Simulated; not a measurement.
# CH5SiTe at 2 levels of theory: results, times and hardware

CH5SiTe has 8 atoms, and is taken here with a charge of +1 and with spin multiplicity 1. A run at the r²SCAN-D4/def2-SVP level (83 basis functions) took 1.2 s, on 2 threads of an Intel Xeon at 2.7 GHz. Every run below took under ten seconds.

Neighbour distances include: Si–Te 2.67 Å, C–Te 2.20 Å, Si–C 1.89 Å, Te–H 1.63 Å. No bond of normal length joins CH3SiTe, H and H, which come within 0.81 Å. Single points, run with an electronic-structure code. Each one ran with 2 threads of an Intel Xeon at 2.7 GHz.
- r²SCAN-D4 (def2-SVP, 83 functions; no search from other starts; core potential): 1.2 s; energy −598.18498 hartree
- HF (STO-3G, 46 functions): 0.37 s; energy −6872.78349 hartree

No cost ratio is given, since the runs differ in settings.

The r²SCAN-D4/def2-SVP run was launched with `dft run input.yaml --threads 2 --pin off --max-ram 4350MiB --events-out events.jsonl --progress --plain --runs-dir runs`.

Times are wall-clock times, each measured once on a shared host, where other jobs can slow it. The program was a development build of December 2026, and later builds may differ in speed. Unless noted, its times include a search for a lower state from other starts. The results hold for the settings shown, and need not be converged.
